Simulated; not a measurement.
# CdNH3S: results and run times by method

CdNH3S (SMILES [NH2][Cd][SH]) has 6 atoms, and is taken here as neutral and with spin multiplicity 3, which need not be its ground state. A run at the CCSD(T)/def2-TZVP level (126 basis functions) needed 65 s, on 2 threads of an Intel Xeon Platinum 8488C (Sapphire Rapids). Every run below took under five minutes.

Neighbour distances: Cd–S 2.58 Å, Cd–N 2.31 Å, S–H 1.35 Å, N–H 1.03 Å. Single point, computed with an electronic-structure code. Settings: def2-TZVP (126 functions); unrestricted; core potential. CCSD(T) (6 frozen orbitals) took 65 s on 2 threads of an Intel Xeon Platinum 8488C (Sapphire Rapids). Result: energy −621.48367 hartree, correlation energy −0.89123 hartree.

Another geometry was used too. Neighbour distances: Cd–S 2.34 Å, Cd–N 2.01 Å, S–H 1.35 Å, N–H 1.02 Å. Single point, run with an electronic-structure code. Settings: def2-TZVPD (150 functions); unrestricted; core potential. PBE0 took 12 s on 2 threads of an Intel Xeon Platinum 8488C (Sapphire Rapids). Result: energy −622.21706 hartree.

The CCSD(T)/def2-TZVP run was launched with `dft run input.yaml --threads 2 --pin off --max-ram 5220MiB --events-out events.jsonl --progress --plain --runs-dir runs`.

Times are wall-clock times, each measured once on a shared host, where other jobs can slow it. The times of the program are those of a development build of December 2026. Unless noted, its times include a search for a lower state from other starts. Results belong to these settings; their convergence is not shown here.
